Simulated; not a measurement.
# CF3NOSn: results and run times by method

CF3NOSn (SMILES O=C=[N][Sn]([F])([F])[F]) has 7 atoms, and is taken here as neutral and with spin multiplicity 1. A run at the CCSD(T)/def2-TZVPP level (236 basis functions) finished in 5.9 min, on 4 threads of an Arm Neoverse V2. Every run below took under ten minutes.

Neighbour distances: Sn–F 1.88 Å, Sn–N 1.96 Å, C–O 1.16 Å, C–N 1.21 Å. Single points, run with an electronic-structure code. Settings: core potential. Hardware for each run: 4 threads of an Arm Neoverse V2.

| Method | Basis | Energy (hartree) | Correlation energy (hartree) | HOMO–LUMO gap (eV) | Dipole (D) | Wall time | Notes |
| --- | --- | --- | --- | --- | --- | --- | --- |
| BLYP-D4 | def2-TZVPP (236 functions) | −682.15954 | – | 4.08 | – | 1.9 s |  |
| revPBE-D4 | def2-TZVPP (236 functions) | −682.15039 | – | 4.26 | – | 1.9 s |  |
| B97M-V | def2-TZVPP (236 functions) | −682.10546 | – | 4.75 | – | 7.5 s |  |
| r²SCAN-D4 | def2-TZVPP (236 functions) | −682.11840 | – | 4.77 | 0.77 | 4.3 s | also forces |
| CAM-B3LYP-D4 | def2-TZVPP (236 functions) | −682.09709 | – | 9.09 | – | 3.3 s |  |
| HSE06-D4 | def2-TZVPP (236 functions) | −681.75353 | – | 5.90 | – | 3.3 s |  |
| PBE0-D4 | def2-TZVPP (236 functions) | −681.77453 | – | 6.68 | – | 2.8 s |  |
| PBE-QIDH | def2-TZVPP (236 functions) | −681.51328 | – | – | – | 5.5 s | 10 frozen orbitals |
| MP2 | def2-QZVPP (424 functions) | −681.15269 | −1.94869 | – | – | 17 s | 10 frozen orbitals |
| RPA@PBE | def2-TZVPP (236 functions) | −681.43421 | −2.36689 | – | – | 6.0 s | 10 frozen orbitals |
| CCSD(T) | def2-TZVPP (236 functions) | −680.83752 | −1.66005 | – | – | 5.9 min | 10 frozen orbitals |

At the same numerical settings on the same kind of machine, PBE-QIDH/def2-TZVPP took about 2.9 times as long as BLYP-D4/def2-TZVPP, RPA@PBE/def2-TZVPP about 3.2 times and CCSD(T)/def2-TZVPP about 190 times. No ratio to BLYP-D4/def2-TZVPP is drawn for r²SCAN-D4/def2-TZVPP or MP2/def2-QZVPP, since the runs differ in settings.

The CCSD(T)/def2-TZVPP run was launched with `dft run in.yaml --threads 4 --pin off --events-out ev --progress --plain --max-ram 10444MiB`.

Each time is the wall time of a single run on a host shared with other jobs, which makes it rough. The times of the program are those of a development build of December 2026. Unless noted, its times include a search for a lower state from other starts. Results belong to these settings; their convergence is not shown here.
